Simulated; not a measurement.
# C4H5ClN2Si at 3 levels of theory: results, times and hardware

C4H5ClN2Si (SMILES [SiH3]c1cc(Cl)ncn1) has 13 atoms, and is taken here as neutral and with spin multiplicity 1. A run at the CCSD(T)/def2-SVP level (145 basis functions) needed 71 s, on 2 threads of an Arm Neoverse V1. Every run below took under five minutes.

Neighbour distances include: C–Cl 1.73 Å, Si–C 1.90 Å, C–N 1.31 to 1.35 Å, C–C 1.39 to 1.40 Å. Single points, computed with an electronic-structure code. Each one ran with 2 threads of an Arm Neoverse V1.

| Method | Basis | Energy (hartree) | Correlation energy (hartree) | Wall time | Notes |
| --- | --- | --- | --- | --- | --- |
| MP2 | def2-TZVPP (340 functions) | −1013.14033 | −1.32027 | 29 s | 16 frozen orbitals |
| CCSD(T) | def2-SVP (145 functions) | −1012.41856 | −1.15661 | 71 s | 16 frozen orbitals |

No ratio is drawn from the two times, since the runs differ in settings.

Another geometry was used too. Neighbour distances include: C–Cl 1.72 Å, Si–C 1.90 Å, C–N 1.31 to 1.33 Å, C–C 1.39 Å. Single point, computed with an electronic-structure code. Settings: def2-SVP (145 functions); no search from other starts. r²SCAN-D4 took 6.3 s on 2 threads of an Arm Neoverse V1. Result: energy −1013.98096 hartree, HOMO–LUMO gap 3.84 eV.

The CCSD(T)/def2-SVP run was launched with `dft run input.yaml --threads 2 --pin off --max-ram 5220MiB --events-out events.jsonl --progress --plain --runs-dir runs`.

Times are wall-clock times, each measured once on a shared host, where other jobs can slow it. The times of the program are those of a development build of December 2026. Unless noted, its times include a search for a lower state from other starts. The results hold for the settings shown, and need not be converged.
